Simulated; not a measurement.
# Timings for C4H10Si3: r²SCAN, CCSD(T) and more

C4H10Si3 (SMILES C#C[SiH](C=C)[SiH2][SiH3]) has 17 atoms, and is taken here as neutral and with spin multiplicity 1. A run at the CCSD(T)/def2-SVP level (160 basis functions) finished in 84 s, on 2 threads of an Intel Xeon at 2.5 GHz (Skylake/Cascade Lake). Every run below took under five minutes.

Neighbour distances include: Si–Si 2.36 to 2.37 Å, Si–C 1.84 to 1.88 Å, C–C 1.22 to 1.34 Å, Si–H 1.49 to 1.50 Å. Single points, computed with an electronic-structure code. Each run used 2 threads of an Intel Xeon at 2.5 GHz (Skylake/Cascade Lake).
- MP2 (def2-TZVPP, 390 functions; 19 frozen orbitals): 78 s; energy −1025.10030 hartree, correlation energy −0.99382 hartree
- CCSD(T) (def2-SVP, 160 functions; 19 frozen orbitals): 84 s; energy −1024.56021 hartree, correlation energy −0.93479 hartree

No cost ratio is given, since the runs differ in settings.

Another geometry was used too. Neighbour distances include: Si–Si 2.31 to 2.33 Å, Si–C 1.85 to 1.89 Å, C–C 1.20 to 1.32 Å, Si–H 1.46 to 1.48 Å. Single point, computed with an electronic-structure code. Settings: def2-SVP (160 functions); no search from other starts. r²SCAN-D4 took 6.0 s on 2 threads of an Intel Xeon at 2.5 GHz (Skylake/Cascade Lake). Result: energy −1026.25695 hartree, HOMO–LUMO gap 5.49 eV.

The CCSD(T)/def2-SVP run was launched with `dft run input.yaml --threads 2 --pin off --max-ram 5220MiB --events-out events.jsonl --progress --plain --runs-dir runs`.

Each time is the wall time of a single run on a host shared with other jobs, which makes it rough. The program was a development build of December 2026, and later builds may differ in speed. Unless noted, its times include a search for a lower state from other starts. Results belong to these settings; their convergence is not shown here.
